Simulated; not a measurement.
# What r²SCAN and CCSD(T) cost for C4H6F2O2S

C4H6F2O2S (SMILES COC(=S)COC(F)F) has 15 atoms, and is taken here as neutral and with spin multiplicity 1. A run at the CCSD(T)/def2-SVP level (160 basis functions) took 76 s, on 4 threads of an Arm Neoverse V1. Every run below took under five minutes.

Neighbour distances include: C–S 1.64 Å, C–F 1.34 to 1.36 Å, C–O 1.33 to 1.43 Å, C–C 1.52 Å. Single points, run with an electronic-structure code. Hardware for each run: 4 threads of an Arm Neoverse V1.

| Method | Basis | Energy (hartree) | Correlation energy (hartree) | Wall time | Notes |
| --- | --- | --- | --- | --- | --- |
| MP2 | def2-TZVPP (374 functions) | −903.09219 | −1.79193 | 14 s | 13 frozen orbitals |
| CCSD(T) | def2-SVP (160 functions) | −902.05402 | −1.49675 | 76 s | 13 frozen orbitals |

No cost ratio is given, since the runs differ in settings.

Another geometry was used too. Neighbour distances include: C–S 1.62 Å, C–F 1.35 to 1.37 Å, C–O 1.33 to 1.42 Å, C–C 1.52 Å. Single point, computed with an electronic-structure code. Settings: def2-SVP (160 functions); no search from other starts. r²SCAN-D4 took 2.8 s on 4 threads of an Arm Neoverse V1. Result: energy −903.54928 hartree.

The CCSD(T)/def2-SVP run was launched with `dft run input.yaml --threads 4 --pin off --max-ram 7830MiB --events-out events.jsonl --progress --plain --runs-dir runs`.

Times are wall-clock times, each measured once on a shared host, where other jobs can slow it. The times of the program are those of a development build of December 2026. Unless noted, its times include a search for a lower state from other starts. Results belong to these settings; their convergence is not shown here.
